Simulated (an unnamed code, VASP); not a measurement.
The cost of calculations on C8H24Cl8

The system is a disordered cell of composition C8H24Cl8. A relaxation of the atoms at the r²SCAN-D3(BJ) level (40 atoms, 1×1×1 k mesh) needed 51 min in VASP, with 1 MPI rank on an AMD EPYC (Zen 5).

Starting cell: 40 atoms, edges of 8.382 Å, angles of 90°, 14.72 Å³ per atom. Relaxation of the atoms, computed with VASP 6.6.1. Settings: plane waves to 520 eV with PAW (C, Cl, H); a 1×1×1 k mesh; no spin polarisation. r²SCAN-D3(BJ) took 51 min with 1 MPI rank on an AMD EPYC (Zen 5). Result: gap 5.68 eV.

The time of r²SCAN-D3(BJ) includes a first step with PBE, which took 37 s.

Starting cell: 40 atoms, edges of 8.382 Å, angles of 90°, 14.72 Å³ per atom. Its atoms' positions may differ from those above. Relaxation of the atoms, computed with the unnamed code. Settings: plane waves to 420 eV with PAW; a 1×1×1 k mesh; no spin polarisation; PBE-D3(BJ). Result: gap 5.68 eV.

Each step of the r²SCAN-D3(BJ) run was launched with:
    mpirun -np 1 vasp_gam > vasp.out

Each time is the wall time of a single run on a host shared with other jobs, which makes it rough. The unnamed code was a development build of December 2026. Gaps lie between the cell's highest filled and lowest empty level on the k mesh. The 1×1×1 mesh is coarse, and a denser one would cost more. The results hold for the settings shown, and need not be converged.
